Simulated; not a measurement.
# C3H7BOS at 2 levels of theory: results, times and hardware

C3H7BOS (SMILES BC1OCC1S) has 13 atoms, and is taken here as neutral and with spin multiplicity 1. A run at the r²SCAN-D4/def2-SVP level (123 basis functions) finished in 1.8 s, on 2 threads of an Intel Xeon Platinum 8375C (Ice Lake).

Neighbour distances include: C–S 1.81 Å, C–O 1.42 to 1.45 Å, C–C 1.53 to 1.55 Å, B–C 1.57 Å. Single points, run with an electronic-structure code. Each one ran with 2 threads of an Intel Xeon Platinum 8375C (Ice Lake).

| Method | Basis | Energy (hartree) | HOMO–LUMO gap (eV) | Wall time | Notes |
| --- | --- | --- | --- | --- | --- |
| r²SCAN-D4 | def2-SVP (123 functions) | −616.27125 | 3.50 | 1.8 s | no search from other starts |
| HF | STO-3G (41 functions) | −607.64489 | – | 0.26 s |  |

No ratio is drawn from the two times, since the runs differ in settings.

The r²SCAN-D4/def2-SVP run was launched with `dft run input.yaml --threads 2 --pin off --max-ram 5220MiB --events-out events.jsonl --progress --plain --runs-dir runs`.

Times are wall-clock times, each measured once on a host shared with other jobs, which makes it rough. The program was a development build of December 2026, and later builds may differ in speed. Unless noted, its times include a search for a lower state from other starts. The results hold for the settings shown, and need not be converged.
